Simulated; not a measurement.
Timings for C4H10B4: PBE, CCSD(T) and more

C4H10B4 has 18 atoms, and is taken here as neutral and with spin multiplicity 1. A run at the CCSD(T)/def2-SVP level (162 basis functions) needed 34 s, on 4 threads of an AMD EPYC 7B13 (Zen 3), building on an earlier run. Every run below took under a minute.

Neighbour distances include: C–C 1.35 to 1.43 Å, B–C 1.53 to 1.76 Å, B–B 1.75 to 1.80 Å, C–H 1.10 to 1.11 Å. Single points, run with an electronic-structure code. Settings: no search from other starts. Each run used 4 threads of an AMD EPYC 7B13 (Zen 3).

Method     Basis                      Energy (hartree)  Correlation energy (hartree)  HOMO–LUMO gap (eV)  Dipole (D)  Wall time  Notes
PBE-D4     def2-TZVP (308 functions)  −257.54920        –                             4.39                0.95        3.9 s      started from an earlier run; also forces
r²SCAN-D4  def2-TZVP (308 functions)  −257.75741        –                             4.74                –           5.5 s      started from an earlier run
HF         STO-3G (50 functions)      −252.83691        –                             14.46               –           0.30 s
B3LYP-D4   def2-TZVP (308 functions)  −257.95525        –                             5.89                –           4.8 s      started from an earlier run
LC-ωPBE    def2-TZVP (308 functions)  −257.72177        –                             11.00               –           4.1 s      started from an earlier run
PBE0-D4    def2-TZVP (308 functions)  −257.59745        –                             6.30                –           5.5 s      started from an earlier run
B2PLYP     def2-TZVP (308 functions)  −257.64304        –                             –                   –           9.0 s      8 frozen orbitals; started from an earlier run
MP2        def2-TZVP (308 functions)  −257.14768        −1.09094                      –                   –           6.5 s      8 frozen orbitals; started from an earlier run
CCSD(T)    def2-SVP (162 functions)   −256.83196        −1.04140                      –                   –           34 s       8 frozen orbitals; started from an earlier run

No ratio to PBE-D4/def2-TZVP is drawn for the higher levels, since the runs differ in settings.

The CCSD(T)/def2-SVP run was launched with:
    dft run in.yaml --threads 4 --pin off --events-out ev --progress --plain --max-ram 4787MiB

Each time is the wall time of a single run on a host shared with other jobs, which makes it rough. The times of the program are those of a development build of December 2026. Results belong to these settings; their convergence is not shown here.
